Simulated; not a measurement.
How long does r²SCAN take for CH2FLiOTe?

CH2FLiOTe has 7 atoms, and is taken here as neutral and with spin multiplicity 1. A run at the r²SCAN-D4/def2-SVP level (87 basis functions) finished in 5.7 s, on 1 thread of an Intel Xeon at 2.5 GHz (Skylake/Cascade Lake). Every run below took under ten seconds.

Neighbour distances include: Te–F 2.08 Å, Te–O 2.48 Å, C–Te 2.15 Å, Li–Te 2.70 Å. Single points, run with an electronic-structure code. Hardware for each run: 1 thread of an Intel Xeon at 2.5 GHz (Skylake/Cascade Lake).

Method     Basis                    Energy (hartree)  Wall time  Notes
r²SCAN-D4  def2-SVP (87 functions)  −489.75045        5.7 s      no search from other starts; core potential
HF         STO-3G (49 functions)    −6764.84973       2.0 s

No ratio is drawn from the two times, since the runs differ in settings.

The r²SCAN-D4/def2-SVP run was launched with:
    dft run input.yaml --threads 1 --pin off --max-ram 2610MiB --events-out events.jsonl --progress --plain --runs-dir runs

Each time is the wall time of a single run on a host shared with other jobs, which makes it rough. The program was a development build of December 2026, and later builds may differ in speed. Unless noted, its times include a search for a lower state from other starts. The results hold for the settings shown, and need not be converged.
